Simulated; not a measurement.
# The cost of calculations on C5H7Br

C5H7Br (SMILES C=CC=C(C)Br) has 13 atoms, and is taken here as neutral and with spin multiplicity 1. A run at the CCSD(T)/def2-SVP level (137 basis functions) took 50 s, on 2 threads of an Arm Neoverse V1. Every run below took under a minute.

Neighbour distances: C–Br 1.92 Å, C–C 1.35 to 1.49 Å, C–H 1.10 to 1.11 Å. Single points, computed with an electronic-structure code. Hardware for each run: 2 threads of an Arm Neoverse V1.

| Method | Basis | Energy (hartree) | Correlation energy (hartree) | Wall time | Notes |
| --- | --- | --- | --- | --- | --- |
| MP2 | def2-TZVPP (301 functions) | −2766.95964 | −1.09960 | 16 s | 14 frozen orbitals |
| CCSD(T) | def2-SVP (137 functions) | −2766.32680 | −0.99455 | 50 s | 14 frozen orbitals |

No ratio is drawn from the two times, since the runs differ in settings.

Another geometry was used too. Neighbour distances: C–Br 1.92 Å, C–C 1.33 to 1.49 Å, C–H 1.08 to 1.09 Å. Single point, computed with an electronic-structure code. Settings: def2-SVP (137 functions); no search from other starts. r²SCAN-D4 took 3.3 s on 2 threads of an Arm Neoverse V1. Result: energy −2768.28070 hartree, HOMO–LUMO gap 4.00 eV.

The CCSD(T)/def2-SVP run was launched with `dft run input.yaml --threads 2 --pin off --max-ram 5220MiB --events-out events.jsonl --progress --plain --runs-dir runs`.

Each time is the wall time of a single run on a shared host, where other jobs can slow it. The program was a development build of December 2026, and later builds may differ in speed. Unless noted, its times include a search for a lower state from other starts. Results belong to these settings; their convergence is not shown here.
